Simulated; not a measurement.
# The cost of calculations on C2H10BNSi

C2H10BNSi (SMILES BN[SiH2]CC) has 15 atoms, and is taken here as neutral and with spin multiplicity 1. A run at the CCSD(T)/def2-SVP level (124 basis functions) finished in 18 s, on 2 threads of an Intel Xeon at 2.7 GHz. Every run below took under a minute.

Neighbour distances include: Si–N 1.77 Å, Si–C 1.87 Å, C–C 1.53 Å, B–N 1.40 Å. Single points, computed with an electronic-structure code. Each one ran with 2 threads of an Intel Xeon at 2.7 GHz.
- MP2 (def2-TZVPP, 306 functions; 9 frozen orbitals): 12 s; energy −450.55920 hartree, correlation energy −0.79671 hartree
- CCSD(T) (def2-SVP, 124 functions; 9 frozen orbitals): 18 s; energy −450.21711 hartree, correlation energy −0.73791 hartree

No ratio is drawn from the two times, since the runs differ in settings.

Another geometry was used too. Neighbour distances include: Si–N 1.75 Å, Si–C 1.90 Å, C–C 1.53 Å, B–N 1.39 Å. Single point, run with an electronic-structure code. Settings: def2-SVP (124 functions); no search from other starts. r²SCAN-D4 took 1.9 s on 2 threads of an Intel Xeon at 2.7 GHz. Result: energy −451.03543 hartree.

The CCSD(T)/def2-SVP run was launched with `dft run input.yaml --threads 2 --pin off --max-ram 4350MiB --events-out events.jsonl --progress --plain --runs-dir runs`.

Each time is the wall time of a single run on a host shared with other jobs, which makes it rough. The times of the program are those of a development build of December 2026. Unless noted, its times include a search for a lower state from other starts. Results belong to these settings; their convergence is not shown here.
